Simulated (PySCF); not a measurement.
# Timings for C7H11OP: CAM-B3LYP and PBE0

C7H11OP (SMILES CC(=O)CP1CC=CC1) has 20 atoms, and is taken here as neutral and with spin multiplicity 1. An NMR calculation at the PBE0/pcSseg-1 level (215 basis functions) finished in 45 s in PySCF, on 1 thread of an Intel Xeon Platinum 8488C (Sapphire Rapids). Every run below took under five minutes.

Neighbour distances: C–P 1.87 to 1.88 Å, C–O 1.21 Å, C–C 1.34 to 1.51 Å, C–H 1.09 to 1.10 Å. NMR calculations, run with PySCF 2.14.0 (with in-house routines). Settings: pcSseg-1 (215 functions); density fitting. Each one ran with 1 thread of an Intel Xeon Platinum 8488C (Sapphire Rapids).
- CAM-B3LYP: 65 s; mean C shielding 90.3 ppm, mean H shielding 28.44 ppm, HOMO–LUMO gap 8.86 eV
- PBE0 (continuum solvent, tetrahydrofuran): 45 s; mean C shielding 92.6 ppm, mean H shielding 28.17 ppm, HOMO–LUMO gap 6.31 eV

No ratio is drawn from the two times, since the runs differ in settings.

Each time is the wall time of a single run on a host shared with other jobs, which makes it rough. The results hold for the settings shown, and need not be converged.
